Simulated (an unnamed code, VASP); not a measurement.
# The cost of calculations on Pt3ZnS4

The system is a crystal of composition Pt3ZnS4. A relaxation of cell and atoms at the r²SCAN+rVV10 level (8 atoms, 4×6×4 k mesh) took 1.7 h in VASP, with 1 MPI rank on an Intel Xeon (Emerald Rapids).

Starting cell: 8 atoms, space group Pm, edges of 6.061, 3.814 and 6.336 Å, angles of 90°, 89.8° and 90°, 18.31 Å³ per atom. Relaxation of cell and atoms, computed with VASP 6.6.1. Settings: plane waves to 550 eV with PAW (Pt, S, Zn); a 4×6×4 k mesh; no spin polarisation. r²SCAN+rVV10 took 1.7 h with 1 MPI rank on an Intel Xeon (Emerald Rapids). Result: relaxed volume 18.53 Å³/atom, no gap.

The time of r²SCAN+rVV10 includes a first relaxation with PBE, which took 36 min.

Starting cell: 8 atoms, space group Pm, edges of 6.235, 3.838 and 6.645 Å, angles of 90°, 19.87 Å³ per atom. Relaxation of cell and atoms, computed with the unnamed code. Settings: plane waves to 420 eV with PAW; a 4×6×4 k mesh; no spin polarisation; PBEsol. Result: relaxed volume 18.31 Å³/atom, no gap.

Each step of the r²SCAN+rVV10 run was launched with `mpirun -np 1 vasp_std > vasp.out`.

Each time is the wall time of a single run on a shared host, where other jobs can slow it. The unnamed code was a development build of December 2026. The results hold for the settings shown, and need not be converged.
